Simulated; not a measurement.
# C6Ga at 3 levels of theory: results, times and hardware

C6Ga has 7 atoms, and is taken here with a charge of +1 and with spin multiplicity 3, which need not be its ground state. A run at the PBE0-D4/def2-TZVP level (234 basis functions) needed 20 s, on 4 threads of an Arm Neoverse N1. Every run below took under a minute.

Neighbour distances: Ga–C 2.27 Å, C–C 1.31 to 1.89 Å. Single points, run with an electronic-structure code. Settings: def2-TZVP (234 functions); unrestricted; no search from other starts. Each run used 4 threads of an Arm Neoverse N1.
- PBE-D4 (started from an earlier run): 9.5 s; energy −2152.36576 hartree
- r²SCAN-D4 (started from an earlier run): 41 s; energy −2152.78154 hartree
- PBE0-D4: 20 s; energy −2152.39088 hartree

No ratio to PBE-D4 is drawn for r²SCAN-D4 or PBE0-D4, because of different settings or a start from an earlier run.

The PBE0-D4 run was launched with `dft run in.yaml --threads 4 --pin off --events-out ev --progress --plain --max-ram 4787MiB`.

Times are wall-clock times, each measured once on a shared host, where other jobs can slow it. The program was a development build of December 2026, and later builds may differ in speed. The results hold for the settings shown, and need not be converged.
